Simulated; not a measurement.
# GaSiPH2F2 at 2 levels of theory: results, times and hardware

GaSiPH2F2 (SMILES F[Si]1(F)[PH][GaH]1) has 7 atoms, and is taken here as neutral and with spin multiplicity 1. A run at the CCSD(T)/def2-SVP level (106 basis functions) finished in 6.6 s, on 2 threads of an Intel Xeon 6975P-C (Granite Rapids). Every run below took under ten seconds.

Neighbour distances include: Ga–P 2.29 Å, Ga–Si 2.35 Å, Si–P 2.16 Å, Si–F 1.62 Å. Single points, run with an electronic-structure code. Each one ran with 2 threads of an Intel Xeon 6975P-C (Granite Rapids).

| Method | Basis | Energy (hartree) | Correlation energy (hartree) | Wall time | Notes |
| --- | --- | --- | --- | --- | --- |
| MP2 | def2-TZVPP (222 functions) | −2754.15718 | −0.98638 | 4.5 s | 21 frozen orbitals |
| CCSD(T) | def2-SVP (106 functions) | −2753.25925 | −0.82806 | 6.6 s | 21 frozen orbitals |

No cost ratio is given, since the runs differ in settings.

The CCSD(T)/def2-SVP run was launched with `dft run input.yaml --threads 2 --pin off --max-ram 4350MiB --events-out events.jsonl --progress --plain --runs-dir runs`.

Each time is the wall time of a single run on a shared host, where other jobs can slow it. The times of the program are those of a development build of December 2026. Unless noted, its times include a search for a lower state from other starts. Results belong to these settings; their convergence is not shown here.
